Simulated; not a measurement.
# The cost of calculations on CH8GaP

CH8GaP has 11 atoms, and is taken here as neutral and with spin multiplicity 1. A geometry optimisation at the PBE0-D4/def2-SVP level (104 basis functions) needed 39 s, on 2 threads of an Arm Neoverse V2.

Neighbour distances at the start include: Ga–P 2.30 Å, Ga–C 1.99 Å, Ga–H 1.58 Å, P–H 1.42 Å. No bond of normal length joins CH6GaP and H2, which come within 2.56 Å. Geometry optimisation, computed with an electronic-structure code. Settings: def2-mTZVP (101 functions). B3LYP took 31 s on 2 threads of an Intel Xeon Platinum 8488C (Sapphire Rapids). Result: energy −2309.18342 hartree, dipole 1.27 D.

Neighbour distances at the start include: Ga–P 2.30 Å, Ga–C 1.97 Å, Ga–H 1.58 Å, P–H 1.43 Å. No bond of normal length joins CH6GaP and H2, which come within 2.52 Å. Geometry optimisation, computed with an electronic-structure code. Settings: def2-SVP (104 functions). PBE0-D4 took 39 s on 2 threads of an Arm Neoverse V2. Result: energy −2308.27521 hartree, dipole 1.21 D.

The PBE0-D4/def2-SVP run was launched with `dft run input.yaml --threads 2 --pin off --max-ram 3072MiB --backend cpu --events-out ev --progress --plain --runs-dir out`.

Times are wall-clock times, each measured once on a shared host, where other jobs can slow it. The program was a development build of December 2026, and later builds may differ in speed. Unless noted, its times include a search for a lower state from other starts. Results belong to these settings; their convergence is not shown here.
